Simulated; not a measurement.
The cost of calculations on BH2BrF2

BH2BrF2 has 6 atoms, and is taken here as neutral and with spin multiplicity 1. A run at the CCSD(T)/def2-TZVPP level (169 basis functions) finished in 13 s, on 4 threads of an Arm Neoverse V2. Every run below took under a minute.

Neighbour distances: B–F 1.31 Å, Br–H 1.42 Å, B–H 1.19 Å. No bond of normal length joins BHF2 and HBr, which come within 3.36 Å. The geometry need not be a minimum. Single points, run with an electronic-structure code. Each one ran with 4 threads of an Arm Neoverse V2.

Method     Basis                       Energy (hartree)  Correlation energy (hartree)  HOMO–LUMO gap (eV)  Wall time  Notes
LDA        def2-TZVPP (169 functions)  −2794.97809       –                             –                   0.50 s
PBE-D4     def2-TZVPP (169 functions)  −2799.48739       –                             –                   0.85 s
B97M-V     def2-TZVPP (169 functions)  −2799.58420       –                             –                   3.4 s
r²SCAN-D4  def2-TZVPP (169 functions)  −2799.99376       –                             –                   1.9 s
HF         STO-3G (35 functions)       −2766.36453       –                             –                   0.10 s
B3LYP-D4   def2-TZVPP (169 functions)  −2800.15152       –                             –                   1.3 s
PBE0-D4    def2-TZVPP (169 functions)  −2799.58349       –                             8.61                1.2 s
ωB97M-V    def2-TZVPP (169 functions)  −2799.90135       –                             –                   3.9 s
PBE-QIDH   def2-TZVPP (169 functions)  −2799.24943       –                             –                   2.3 s      12 frozen orbitals
MP2        def2-QZVPP (320 functions)  −2798.68721       −1.26011                      –                   7.0 s      12 frozen orbitals
RPA@PBE    def2-TZVPP (169 functions)  −2798.66833       −1.35141                      –                   1.9 s      12 frozen orbitals
CCSD(T)    def2-TZVPP (169 functions)  −2798.29729       −0.93008                      –                   13 s       12 frozen orbitals

At the same numerical settings on the same kind of machine, PBE-QIDH/def2-TZVPP took about 0.68 times as long as B97M-V/def2-TZVPP, RPA@PBE/def2-TZVPP about 0.57 times and CCSD(T)/def2-TZVPP about 3.7 times. A ratio under one can come from fewer iterations or a quieter host. No ratio to B97M-V/def2-TZVPP is drawn for MP2/def2-QZVPP, since the runs differ in settings.

The CCSD(T)/def2-TZVPP run was launched with:
    dft run in.yaml --threads 4 --pin off --events-out ev --progress --plain --max-ram 9574MiB

Each time is the wall time of a single run on a shared host, where other jobs can slow it. The program was a development build of December 2026, and later builds may differ in speed. Unless noted, its times include a search for a lower state from other starts. Results belong to these settings; their convergence is not shown here.
